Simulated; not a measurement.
# C3H4AlF: results and run times by method

C3H4AlF (SMILES C#C[CH2][AlH][F]) has 9 atoms, and is taken here as neutral and with spin multiplicity 1. A run at the r²SCAN-D4/def2-SVP level (94 basis functions) finished in 1.1 s, on 2 threads of an Intel Xeon Platinum 8375C (Ice Lake). Every run below took under ten seconds.

Neighbour distances include: Al–F 1.65 Å, Al–C 2.00 Å, C–C 1.20 to 1.45 Å, Al–H 1.52 Å. Single points, run with an electronic-structure code. Each run used 2 threads of an Intel Xeon Platinum 8375C (Ice Lake).
- r²SCAN-D4 (def2-SVP, 94 functions; no search from other starts): 1.1 s; energy −458.60717 hartree
- HF (STO-3G, 33 functions): 0.14 s; energy −451.55224 hartree

No ratio is drawn from the two times, since the runs differ in settings.

The r²SCAN-D4/def2-SVP run was launched with `dft run input.yaml --threads 2 --pin off --max-ram 4350MiB --events-out events.jsonl --progress --plain --runs-dir runs`.

Times are wall-clock times, each measured once on a host shared with other jobs, which makes it rough. The program was a development build of December 2026, and later builds may differ in speed. Unless noted, its times include a search for a lower state from other starts. The results hold for the settings shown, and need not be converged.
